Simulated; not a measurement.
# The cost of calculations on C3H5BF2Se

C3H5BF2Se (SMILES C[Se]C=CB(F)F) has 12 atoms, and is taken here as neutral and with spin multiplicity 1. A run at the CCSD(T)/def2-SVP level (141 basis functions) took 19 s, on 4 threads of an Intel Xeon Platinum 8375C (Ice Lake). Every run below took under a minute.

Neighbour distances include: C–Se 1.88 to 1.95 Å, B–F 1.34 Å, C–C 1.36 Å, B–C 1.54 Å. Single points, run with an electronic-structure code. Each run used 4 threads of an Intel Xeon Platinum 8375C (Ice Lake).

| Method | Basis | Energy (hartree) | Correlation energy (hartree) | Wall time | Notes |
| --- | --- | --- | --- | --- | --- |
| MP2 | def2-TZVPP (304 functions) | −2741.52666 | −1.35913 | 6.3 s | 15 frozen orbitals |
| CCSD(T) | def2-SVP (141 functions) | −2740.62359 | −1.16240 | 19 s | 15 frozen orbitals |

No ratio is drawn from the two times, since the runs differ in settings.

Another geometry was used too. Neighbour distances include: C–Se 1.87 to 1.95 Å, B–F 1.33 Å, C–C 1.35 Å, B–C 1.53 Å. Single point, computed with an electronic-structure code. Settings: def2-SVP (141 functions); no search from other starts. r²SCAN-D4 took 1.2 s on 4 threads of an Intel Xeon Platinum 8375C (Ice Lake). Result: energy −2742.79585 hartree.

The CCSD(T)/def2-SVP run was launched with `dft run input.yaml --threads 4 --pin off --max-ram 7830MiB --events-out events.jsonl --progress --plain --runs-dir runs`.

Each time is the wall time of a single run on a shared host, where other jobs can slow it. The times of the program are those of a development build of December 2026. Unless noted, its times include a search for a lower state from other starts. Results belong to these settings; their convergence is not shown here.
